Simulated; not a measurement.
# Timings for CAuLiO: r²SCAN and PBE0

CAuLiO has 4 atoms, and is taken here as neutral and with spin multiplicity 3, which need not be its ground state. A run at the PBE0/def2-TZVPD level (137 basis functions) finished in 45 s, on 1 thread of an Arm Neoverse V2. Every run below took under a minute.

Neighbour distances: Li–Au 2.30 Å, C–O 1.13 Å, Li–O 2.04 Å. Single point, computed with an electronic-structure code. Settings: def2-TZVPD (137 functions); unrestricted; core potential. PBE0 took 45 s on 1 thread of an Arm Neoverse V2. Result: energy −256.38653 hartree.

Another geometry was used too. Neighbour distances: Li–Au 2.39 Å, C–O 1.13 Å, Li–O 1.88 Å. Single point, run with an electronic-structure code. Settings: def2-SVP (69 functions); unrestricted; no search from other starts; core potential. r²SCAN-D4 took 6.6 s on 1 thread of an Arm Neoverse V2. Result: energy −256.38766 hartree.

The PBE0/def2-TZVPD run was launched with `dft run input.yaml --threads 1 --pin off --max-ram 2610MiB --events-out events.jsonl --progress --plain --runs-dir runs`.

Times are wall-clock times, each measured once on a shared host, where other jobs can slow it. The times of the program are those of a development build of December 2026. Unless noted, its times include a search for a lower state from other starts. The results hold for the settings shown, and need not be converged.
